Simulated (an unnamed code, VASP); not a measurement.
# Timings for SiO2: PBEsol, HSE06 and more

The system is a periodic cell of composition SiO2. A run at the HSE06 level (72 atoms, 1×1×1 k mesh) finished in 6.6 min in VASP, on one NVIDIA H100 GPU and 4 MPI ranks on an AMD EPYC 7R13 (Zen 3).

Cell: 72 atoms, space group P4_2/mnm, edges of 8.389, 8.389 and 8.036 Å, angles of 90°, 7.85 Å³ per atom. Single points with forces and stress, computed with VASP 6.6.1. Settings: no spin polarisation.
- PBEsol (plane waves to 700 eV with PAW (O, Si); 1×1×1 shifted mesh; symmetry off; also fields on a grid): 5.2 min with 1 MPI rank on an Intel Xeon; gap 6.41 eV, pressure 0.3 GPa, largest force 0.034 eV/Å
- r²SCAN (plane waves to 770 eV with PAW (O, Si); 1×1×1 shifted mesh; symmetry off): 18 min with 1 MPI rank on an Intel Xeon; gap 7.41 eV, pressure −2.5 GPa, largest force 0.049 eV/Å
- HSE06 (plane waves to 520 eV with PAW (O, Si); 1×1×1 mesh; PRECFOCK = Fast; also fields on a grid): 6.6 min on one NVIDIA H100 GPU and 4 MPI ranks on an AMD EPYC 7R13 (Zen 3); gap 7.51 eV, pressure −4.8 GPa, largest force 0.122 eV/Å

No ratio to PBEsol is drawn for r²SCAN or HSE06, since the runs differ in hardware or settings. The times of r²SCAN and HSE06 include a first step with PBE, which took 6.1 min and 97 s. A busy host probably lengthened the run of HSE06.

The starting cell is the same as above. Relaxations of the atoms, computed with the unnamed code. Further output: populations and analysis of states. Settings: plane waves to 420 eV with PAW; no spin polarisation.
- HSE06 (1×1×1 mesh): gap 7.54 eV
- HSE06 (1×1×1 shifted mesh; symmetry off): gap 8.62 eV

Each step of the HSE06 (VASP) run was launched with `mpirun -np 4 vasp_gam > vasp.out`.

Each time is the wall time of a single run on a host shared with other jobs, which makes it rough. Other jobs may have used the GPU too. Gaps are read on the k mesh, which can miss the band edges. The 1×1×1 mesh is coarse, and a denser one would cost more. Results belong to these settings; their convergence is not shown here.
